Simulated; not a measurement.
# Ga64CO95 at 2 levels of theory: results, times and hardware

The system is a supercell of composition Ga64CO95 with a charge of −1 per cell. A run at the r²SCAN level (160 atoms, 1×1×1 k mesh) took 13 s, on one NVIDIA H100 GPU and 4 threads of an AMD EPYC 7R13 (Zen 3). Every run below took under five minutes.

Cell: 160 atoms, edges of 12.456, 12.333 and 11.754 Å, angles of 90°, 103.7° and 90°, 10.96 Å³ per atom. Single points with forces, computed with an electronic-structure code. Settings: spin-polarised; total moment held. Hardware for each run: one NVIDIA H100 GPU and 4 threads of an AMD EPYC 7R13 (Zen 3).

| Method | Basis | k mesh | Gap (eV) | Largest force (eV/Å) | Net moment (μB) | Wall time | Notes |
| --- | --- | --- | --- | --- | --- | --- | --- |
| PBE | PAW (an earlier set), 420 eV | 2×2×2 shifted | 0.89 | 0.046 | 1.00 | 82 s | started from an earlier run; also populations, field gradients and analysis of states |
| r²SCAN | PAW (an earlier set), 500 eV | 1×1×1 | 0.90 | 0.259 | 1.00 | 13 s |  |

No cost ratio is given, since the runs differ in settings.

Times are wall-clock times, each measured once on a shared host, where other jobs can slow it. Other jobs may have used the GPU too. The program was a development build of December 2026, and later builds may differ in speed. With spin, its times can include a search for a lower state. Gaps lie between the cell's highest filled and lowest empty level on the k mesh. Results belong to these settings; their convergence is not shown here.
